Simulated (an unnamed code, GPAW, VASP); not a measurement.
# The cost of calculations on SnSe

The system is a crystal of composition SnSe. A run at the G₀W₀+BSE@PBE level (2 atoms, 6×6×6 k mesh) needed 14 min in VASP, with 4 MPI ranks on an Intel Xeon Platinum 8375C (Ice Lake).

Cell: 2 atoms, space group Fm-3m, edges of 4.257 Å, angles of 60°, 27.27 Å³ per atom. Single points, run with VASP 6.6.1. Settings: no spin polarisation.

| Method | Basis | k mesh | Gap (eV) | Lowest direct exciton (eV) | Pressure (GPa) | Wall time | Hardware | Notes |
| --- | --- | --- | --- | --- | --- | --- | --- | --- |
| PBE | PAW (Se, Sn_d), 520 eV | 5×5×5 | – | – | 0.7 | 6.6 s | 1 MPI rank, Intel Xeon Platinum 8488C (Sapphire Rapids) | also fields on a grid |
| PBEsol | PAW (Se, Sn_d), 520 eV | 5×5×5 | – | – | −2.1 | 8.3 s | 1 MPI rank, Intel Xeon Platinum 8488C (Sapphire Rapids) |  |
| r²SCAN | PAW (Se, Sn_d), 520 eV | 5×5×5 | – | – | −0.2 | 31 s | 1 MPI rank, AMD EPYC 9R45 (Zen 5) |  |
| B3LYP | PAW (Se, Sn_d), 520 eV | 4×4×4 | 0.74 | – | 1.9 | 9.2 min | 1 MPI rank, Intel Xeon Platinum 8375C (Ice Lake) | also fields on a grid |
| HSE06 | PAW (Se, Sn_d), 520 eV | 5×5×5 | – | – | −0.4 | 13 min | 1 MPI rank, Intel Xeon Platinum 8488C (Sapphire Rapids) |  |
| PBE0 | PAW (Se, Sn_d), 520 eV | 6×6×6 | – | – | −0.6 | 88 min | 1 MPI rank, AMD EPYC 9R45 (Zen 5) | PRECFOCK = Fast; also bands on a path |
| G₀W₀@HSE06 | PAW (Se_GW, Sn_d_GW), 450 eV | 4×4×4 | 0.65 | – | – | 14 min | 1 MPI rank, Intel Xeon 6975P-C (Granite Rapids) | 133 bands; screening to 100 eV; PRECFOCK = Fast |
| G₀W₀@PBE | PAW (Se_GW, Sn_d_GW), 300 eV | 4×4×4 | 0.62 | – | – | 2.1 min | 4 MPI ranks, Intel Xeon Platinum 8259CL (Cascade Lake) | 264 bands; screening to 160 eV; PRECFOCK = Fast |
| evGW₀@LDA | PAW (Se_GW, Sn_d_GW), 500 eV | 4×4×4 | 0.60 | – | – | 14 min | 4 MPI ranks, Intel Xeon Platinum 8259CL (Cascade Lake) | 237 bands; screening to 150 eV; 4 iterations; PRECFOCK = Fast |
| G₀W₀+BSE@PBE | PAW (Se_GW, Sn_d_GW), 260 eV | 6×6×6 | 0.61 | 0.53 | – | 14 min | 4 MPI ranks, Intel Xeon Platinum 8375C (Ice Lake) | 110 bands; screening to 160 eV; BSE over 6 filled and 8 empty bands; PRECFOCK = Fast in GW |

No ratio to PBE is drawn for the higher levels, since the runs differ in hardware or settings. The 0.65 eV of G₀W₀@HSE06 is a quasiparticle gap; its starting point has 0.49 eV. The exciton of G₀W₀+BSE@PBE is to be compared with that run's direct quasiparticle gap of 0.61 eV. The times of r²SCAN, B3LYP, HSE06 and PBE0 include a first step with PBE, which took 5.6 s, 6.3 s, 6.8 s and 9.7 s. Of the 14 min for G₀W₀+BSE@PBE, the GW step itself took 6.1 min and the BSE step took 8.1 min.

The starting cell is the same as above. Relaxations of cell and atoms, run with the unnamed code. Settings: no spin polarisation. Each run used 2 threads of an Arm Neoverse V1.

| Method | Basis | k mesh | Relaxed volume (Å³/atom) | Gap (eV) | Notes |
| --- | --- | --- | --- | --- | --- |
| PBE-D3(BJ) | PAW, 420 eV | 8×8×8 | 26.64 | 0.69 | also fields on a grid |
| r²SCAN-D3(BJ) | PAW, 500 eV | 8×8×8 | 26.71 | 0.55 |  |
| PBE0 | PAW, 420 eV | 4×4×4 | 26.34 | 1.12 |  |

No ratio to PBE-D3(BJ) is drawn for r²SCAN-D3(BJ) or PBE0, since the runs differ in settings.

The cell is the same as at the start above. Single points, run with the unnamed code. Settings: plane waves to 420 eV with PAW; no spin polarisation.

| Method | k mesh | Gap (eV) | Pressure (GPa) | Hardware | Notes |
| --- | --- | --- | --- | --- | --- |
| PBE | 4×4×4 | 0.57 | −0.4 | 4 threads, Arm Neoverse V1 | also forces, stress, populations and fields on a grid |
| PBE0 | 6×6×6 | 0.63 | −0.5 | 1 × NVIDIA H100 + 2 threads, AMD EPYC 7R13 (Zen 3) | also forces, stress and bands on a path |
| G₀W₀@PBEsol | 4×4×4 | 0.52 | – | 1 × NVIDIA H100 + 2 threads, AMD EPYC 7R13 (Zen 3) | 404 empty bands; screening to 220 eV; contour deformation |

No ratio to PBE is drawn for PBE0 or G₀W₀@PBEsol, since the runs differ in hardware and settings. The 0.52 eV of G₀W₀@PBEsol is a quasiparticle gap; its starting point has 0.63 eV.

The cell is the same as above. Single points, computed with GPAW 26.7.0. Settings: plane waves to 500 eV with PAW; no spin polarisation.

| Method | k mesh | Gap (eV) | Hardware | Notes |
| --- | --- | --- | --- | --- |
| PBE | 6×6×6 | 0.59 | 1 thread, Arm Neoverse V2 | also stress |
| r²SCAN | 6×6×6 | 0.47 | 1 thread, Arm Neoverse V1 | also stress |
| G₀W₀@PBEsol | 4×4×4 | 0.67 | 1 thread, Arm Neoverse V1 | screening to 150 eV, extrapolated; plasmon pole |

No ratio to PBE is drawn for r²SCAN or G₀W₀@PBEsol, since the runs differ in hardware or settings. From PBE to r²SCAN the gap goes from 0.59 to 0.47 eV. The 0.67 eV of G₀W₀@PBEsol is a quasiparticle gap; its starting point has 0.64 eV.

Each step of the G₀W₀+BSE@PBE run was launched with `mpirun -np 4 vasp_std > vasp.out`.

Times are wall-clock times, each measured once on a host shared with other jobs, which makes it rough. The unnamed code was a development build of December 2026. Gaps are read on the k mesh, which can miss the band edges. Results belong to these settings; their convergence is not shown here.
